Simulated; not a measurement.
# Timings for CH5N3: PBE, CCSD(T) and more

CH5N3 (SMILES CN.N#N) has 9 atoms, and is taken here as neutral and with spin multiplicity 1. A run at the CCSD(T)/def2-TZVPPD level (233 basis functions) took 18 s, on 4 threads of an AMD EPYC 9R45 (Zen 5). Every run below took under a minute.

Neighbour distances: N–N 1.09 Å, C–N 1.45 Å, N–H 1.01 Å, C–H 1.09 to 1.10 Å. No bond of normal length joins CH5N and N2, which come within 2.89 Å. Single points, computed with an electronic-structure code. Each one ran with 4 threads of an AMD EPYC 9R45 (Zen 5).

| Method | Basis | Energy (hartree) | Correlation energy (hartree) | Wall time | Notes |
| --- | --- | --- | --- | --- | --- |
| PBE-D4 | def2-TZVPPD (233 functions) | −205.22506 | – | 0.50 s |  |
| revPBE-D4 | def2-TZVPPD (233 functions) | −205.42856 | – | 0.50 s |  |
| B97M-V | def2-TZVPPD (233 functions) | −205.44175 | – | 1.5 s |  |
| r²SCAN-D4 | def2-TZVPPD (233 functions) | −205.35100 | – | 0.80 s |  |
| HF | STO-3G (25 functions) | −201.52377 | – | 0.05 s |  |
| B3LYP-D4 | def2-TZVPPD (233 functions) | −205.48431 | – | 0.75 s |  |
| HSE06-D4 | def2-TZVPPD (233 functions) | −205.22021 | – | 0.80 s |  |
| ωB97M-V | def2-TZVPPD (233 functions) | −205.39565 | – | 1.6 s |  |
| B2PLYP | def2-TZVPPD (233 functions) | −205.31641 | – | 1.3 s | 4 frozen orbitals |
| MP2 | def2-QZVPPD (417 functions) | −205.08489 | −0.82969 | 4.7 s | 4 frozen orbitals |
| CCSD(T) | def2-TZVPPD (233 functions) | −205.08261 | −0.83604 | 18 s | 4 frozen orbitals |

At the same numerical settings on the same kind of machine, ωB97M-V/def2-TZVPPD took about 1.1 times as long as B97M-V/def2-TZVPPD, B2PLYP/def2-TZVPPD about 0.87 times and CCSD(T)/def2-TZVPPD about 12 times. A ratio under one can come from fewer iterations or a quieter host. No ratio to B97M-V/def2-TZVPPD is drawn for B3LYP-D4/def2-TZVPPD, HSE06-D4/def2-TZVPPD or MP2/def2-QZVPPD, because of different settings or a very short run.

The CCSD(T)/def2-TZVPPD run was launched with `dft run in.yaml --threads 4 --pin off --events-out ev --progress --plain --max-ram 9574MiB`.

Times are wall-clock times, each measured once on a host shared with other jobs, which makes it rough. The times of the program are those of a development build of December 2026. Unless noted, its times include a search for a lower state from other starts. Results belong to these settings; their convergence is not shown here.
